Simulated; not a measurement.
# The cost of calculations on BSi11O23

The system is a supercell of composition BSi11O23. A run at the HSE06 level (35 atoms, 1×1×1 shifted k mesh) finished in 56 s, on 8 threads of an Arm Neoverse V1, building on an earlier run. Every run below took under a minute.

Cell: 35 atoms, edges of 7.454, 7.454 and 10.042 Å, angles of 70.3°, 70.3° and 71.4°, 13.75 Å³ per atom. Single points with forces, run with an electronic-structure code. Settings: a 1×1×1 shifted k mesh; spin-polarised; total moment held. Each one ran with 8 threads of an Arm Neoverse V1.

| Method | Basis | Gap (eV) | Largest force (eV/Å) | Net moment (μB) | Wall time | Notes |
| --- | --- | --- | --- | --- | --- | --- |
| PBE | PAW (an earlier set), 550 eV | 1.86 | 0.008 | 1.00 | 7.5 s |  |
| r²SCAN | PAW (an earlier set), 500 eV | 2.69 | 0.456 | 1.00 | 12 s |  |
| HSE06 | PAW (an earlier set), 420 eV | 3.30 | 0.558 | 1.00 | 56 s | started from an earlier run; also populations, field gradients and analysis of states |

No ratio to PBE is drawn for r²SCAN or HSE06, since the runs differ in settings.

The HSE06 run was launched with `dft run input.yaml --threads 8 --pin off --max-ram 19783MiB --backend cpu --events-out ev --progress --plain --runs-dir out`.

Each time is the wall time of a single run on a shared host, where other jobs can slow it. The program was a development build of December 2026, and later builds may differ in speed. With spin, its times can include a search for a lower state. Gaps lie between the cell's highest filled and lowest empty level on the k mesh. The 1×1×1 mesh is coarse, and a denser one would cost more. The results hold for the settings shown, and need not be converged.
